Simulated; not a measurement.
Timings for CH5B2N: PBE, CCSD(T) and more

CH5B2N (SMILES CN1BB1) has 9 atoms, and is taken here as neutral and with spin multiplicity 1. A run at the CCSD(T)/def2-TZVPP level (194 basis functions) finished in 47 s, on 2 threads of an Intel Xeon Platinum 8259CL (Cascade Lake). Every run below took under a minute.

Neighbour distances include: C–N 1.44 Å, B–N 1.40 Å, B–B 1.59 Å, C–H 1.09 Å. Single points, computed with an electronic-structure code. Settings: def2-TZVPP (194 functions). Each run used 2 threads of an Intel Xeon Platinum 8259CL (Cascade Lake).

Method     Energy (hartree)  Correlation energy (hartree)  HOMO–LUMO gap (eV)  Wall time  Notes
PBE-D4     −145.40263        –                             –                   2.8 s
r²SCAN-D4  −145.51584        –                             –                   3.9 s
B3LYP-D4   −145.63161        –                             –                   3.6 s
PBE0-D4    −145.42518        –                             6.57                4.4 s
ωB97M-V    −145.53792        –                             –                   13 s
CCSD(T)    −145.26915        −0.62776                      –                   47 s       4 frozen orbitals

On like hardware and at like settings, r²SCAN-D4 took about 1.4 times as long as PBE-D4, ωB97M-V about 4.5 times and CCSD(T) about 17 times.

The CCSD(T) run was launched with:
    dft run in.yaml --threads 2 --pin off --events-out ev --progress --plain --max-ram 4352MiB

Each time is the wall time of a single run on a host shared with other jobs, which makes it rough. The program was a development build of December 2026, and later builds may differ in speed. Unless noted, its times include a search for a lower state from other starts. Results belong to these settings; their convergence is not shown here.
